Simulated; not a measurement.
# Ga32As31S at 2 levels of theory: results, times and hardware

The system is a supercell of composition Ga32As31S with a charge of +2 per cell. A run at the HSE06 level (64 atoms, 1×1×1 shifted k mesh) finished in 90 s, on one NVIDIA GB200 GPU and 8 threads of an Arm Neoverse V2.

Cell: 64 atoms, edges of 11.320 Å, angles of 90°, 22.67 Å³ per atom. Single points with forces, populations and analysis of states, computed with an electronic-structure code. Settings: a 1×1×1 shifted k mesh; spin-polarised; symmetry off. Each run used one NVIDIA GB200 GPU and 8 threads of an Arm Neoverse V2.
- r²SCAN (plane waves to 500 eV with PAW): 8.0 s; gap 0.05 eV, largest force 0.077 eV/Å, net moment 0.94 μB
- HSE06 (plane waves to 420 eV with PAW): 90 s; largest force 0.051 eV/Å

No ratio is drawn from the two times, since the runs differ in settings. At one k point in this cell, the results of HSE06 may be off.

The HSE06 run was launched with `dft run in.yaml --threads 8 --pin off --max-ram 118750MiB --runs-dir r --events-out ev --progress --plain --backend cuda --devices 0, --max-vram 170GiB`.

Each time is the wall time of a single run on a host shared with other jobs, which makes it rough. Other jobs may have used the GPU too. The times of the program are those of a development build of December 2026. With spin, its times can include a search for a lower state. Gaps lie between the cell's highest filled and lowest empty level on the k mesh. The results hold for the settings shown, and need not be converged.
